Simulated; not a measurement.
How long does CCSD(T) take for C3H5B?

C3H5B has 9 atoms, and is taken here as neutral and with spin multiplicity 1. A run at the CCSD(T)/def2-TZVPP level (194 basis functions) needed 15 s, on 2 threads of an AMD EPYC 9B45 (Zen 5). Every run below took under a minute.

Neighbour distances: C–C 1.33 to 1.45 Å, B–C 1.38 Å, C–H 1.08 to 1.10 Å, B–H 1.17 Å. Single points, computed with an electronic-structure code. Settings: def2-TZVPP (194 functions). Hardware for each run: 2 threads of an AMD EPYC 9B45 (Zen 5).

Method     Energy (hartree)  Correlation energy (hartree)  HOMO–LUMO gap (eV)  Wall time  Notes
PBE-D4     −141.93122        –                             –                   0.75 s
r²SCAN-D4  −142.03993        –                             –                   1.3 s
B3LYP-D4   −142.15542        –                             –                   1.1 s
PBE0-D4    −141.94952        –                             4.35                1.0 s
ωB97M-V    −142.05764        –                             –                   2.6 s
CCSD(T)    −141.79597        −0.63688                      –                   15 s       4 frozen orbitals

With matching settings and hardware, ωB97M-V took about 2.0 times as long as r²SCAN-D4, and CCSD(T) about 12 times.

The CCSD(T) run was launched with:
    dft run in.yaml --threads 2 --pin off --events-out ev --progress --plain --max-ram 4352MiB

Times are wall-clock times, each measured once on a shared host, where other jobs can slow it. The program was a development build of December 2026, and later builds may differ in speed. Unless noted, its times include a search for a lower state from other starts. Results belong to these settings; their convergence is not shown here.
